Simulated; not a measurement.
# The cost of calculations on C2H5MgSi

C2H5MgSi has 9 atoms, and is taken here with a charge of +1 and with spin multiplicity 1. A run at the r²SCAN-D4/def2-SVP level (89 basis functions) finished in 1.8 s, on 2 threads of an Arm Neoverse V2. Every run below took under ten seconds.

Neighbour distances: Mg–Si 2.89 Å, Si–C 1.78 Å, Mg–C 2.09 to 2.33 Å, C–H 1.09 Å. Single points, run with an electronic-structure code. Each run used 2 threads of an Arm Neoverse V2.
- r²SCAN-D4 (def2-SVP, 89 functions; no search from other starts): 1.8 s; energy −568.13224 hartree
- HF (STO-3G, 33 functions): 0.10 s; energy −560.24339 hartree

No ratio is drawn from the two times, since the runs differ in settings.

The r²SCAN-D4/def2-SVP run was launched with `dft run input.yaml --threads 2 --pin off --max-ram 4350MiB --events-out events.jsonl --progress --plain --runs-dir runs`.

Each time is the wall time of a single run on a host shared with other jobs, which makes it rough. The program was a development build of December 2026, and later builds may differ in speed. Unless noted, its times include a search for a lower state from other starts. The results hold for the settings shown, and need not be converged.
